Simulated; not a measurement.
# MoH2O2Cl4: results and run times by method

MoH2O2Cl4 has 9 atoms, and is taken here as neutral and with spin multiplicity 1. A run at the PBE0-D4/def2-TZVPD level (322 basis functions) took 15 s, on 4 threads of an Arm Neoverse V1. Every run below took under a minute.

Neighbour distances: Mo–Cl 2.37 to 2.43 Å, Mo–O 1.66 to 2.51 Å, O–H 0.97 Å. Single points, run with an electronic-structure code. Settings: def2-TZVPD (322 functions); no search from other starts; core potential. Hardware for each run: 4 threads of an Arm Neoverse V1.

| Method | Energy (hartree) | HOMO–LUMO gap (eV) | Wall time | Notes |
| --- | --- | --- | --- | --- |
| PBE-D4 | −2060.17963 | 1.30 | 8.5 s | started from an earlier run |
| CAM-B3LYP-D4 | −2060.95569 | 5.19 | 18 s | started from an earlier run |
| PBE0-D4 | −2060.23091 | 3.01 | 15 s |  |

No ratio to PBE-D4 is drawn for CAM-B3LYP-D4 or PBE0-D4, because of different settings or a start from an earlier run.

The PBE0-D4 run was launched with `dft run in.yaml --threads 4 --pin off --events-out ev --progress --plain --max-ram 4787MiB`.

Each time is the wall time of a single run on a host shared with other jobs, which makes it rough. The times of the program are those of a development build of December 2026. Results belong to these settings; their convergence is not shown here.
